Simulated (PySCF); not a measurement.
# What mPW1PW91 and PBE0 cost for C4H9NOSi

C4H9NOSi (SMILES C=NC1CC[SiH2]O1) has 16 atoms, and is taken here as neutral and with spin multiplicity 1. An NMR calculation at the PBE0/pcSseg-1 level (171 basis functions) finished in 68 s in PySCF, on 1 thread of an Intel Xeon at 2.5 GHz. Every run below took under five minutes.

Neighbour distances include: Si–O 1.69 Å, Si–C 1.89 Å, C–O 1.41 Å, C–N 1.26 to 1.44 Å. NMR calculations, run with PySCF 2.14.0 (with in-house routines). Settings: pcSseg-1 (171 functions); density fitting. Each one ran with 1 thread of an Intel Xeon at 2.5 GHz.
- PBE0 (continuum solvent, cyclohexane; also field gradients): 68 s; mean C shielding 112.1 ppm, mean H shielding 27.19 ppm, HOMO–LUMO gap 7.15 eV
- mPW1PW91: 59 s; mean C shielding 111.4 ppm, mean H shielding 27.30 ppm, HOMO–LUMO gap 7.13 eV

No ratio is drawn from the two times, since the runs differ in settings.

Each time is the wall time of a single run on a shared host, where other jobs can slow it. Results belong to these settings; their convergence is not shown here.
